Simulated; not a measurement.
# TiF5: results and run times by method

TiF5 (SMILES [F][Ti-]([F])([F])([F])[F]) has 6 atoms, and is taken here with a charge of −1 and with spin multiplicity 1. A run at the B3LYP/6-31G* level (111 basis functions) took 15 s, on 1 thread of an Arm Neoverse V1.

Neighbour distances: Ti–F 1.80 to 1.84 Å. Single points, computed with an electronic-structure code. Each one ran with 1 thread of an Arm Neoverse V1.

| Method | Basis | Energy (hartree) | HOMO–LUMO gap (eV) | Wall time |
| --- | --- | --- | --- | --- |
| HF | STO-3G (43 functions) | −1330.36230 | 20.18 | 0.83 s |
| B3LYP | 6-31G* (111 functions) | −1349.03181 | 7.53 | 15 s |

No cost ratio is given, since the runs differ in settings.

The B3LYP/6-31G* run was launched with `dft run in.yaml --threads 1 --pin off --max-ram 2610MiB --events-out events.jsonl --progress --plain --runs-dir runs`.

Each time is the wall time of a single run on a shared host, where other jobs can slow it. The program was a development build of December 2026, and later builds may differ in speed. Unless noted, its times include a search for a lower state from other starts. The results hold for the settings shown, and need not be converged.
